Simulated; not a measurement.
# Timings for Mg63CuSi32: PBEsol and HSE06

The system is a supercell of composition Mg63CuSi32 with a charge of +1 per cell. A run at the HSE06 level (96 atoms, 1×1×1 shifted k mesh) finished in 84 s, on one NVIDIA GB200 GPU and 8 threads of an Arm Neoverse V2. Every run below took under five minutes.

Cell: 96 atoms, edges of 12.649 Å, angles of 90°, 21.08 Å³ per atom. Single point with forces, populations and analysis of states, computed with an electronic-structure code. Settings: plane waves to 420 eV with PAW; a 1×1×1 shifted k mesh; spin-polarised; symmetry off. HSE06 took 84 s on one NVIDIA GB200 GPU and 8 threads of an Arm Neoverse V2. Result: largest force 0.196 eV/Å.

At one k point in this cell, the results of HSE06 may be off.

Starting cell: 96 atoms, edges of 12.649 Å, angles of 90°, 21.08 Å³ per atom. Its atoms' positions may differ from those above. Relaxation of the atoms, run with an electronic-structure code. Further output: populations. Settings: plane waves to 420 eV with PAW; a 1×1×1 shifted k mesh; no spin polarisation; symmetry off. PBEsol took 4.6 s on one NVIDIA GB200 GPU and 8 threads of an Arm Neoverse V2. Result: no gap.

The HSE06 run was launched with `dft run in.yaml --threads 8 --pin off --max-ram 118750MiB --runs-dir r --events-out ev --progress --plain --backend cuda --devices 0, --max-vram 170GiB`.

Each time is the wall time of a single run on a host shared with other jobs, which makes it rough. Other jobs may have used the GPU too. The program was a development build of December 2026, and later builds may differ in speed. With spin, its times can include a search for a lower state. The 1×1×1 mesh is coarse, and a denser one would cost more. Results belong to these settings; their convergence is not shown here.
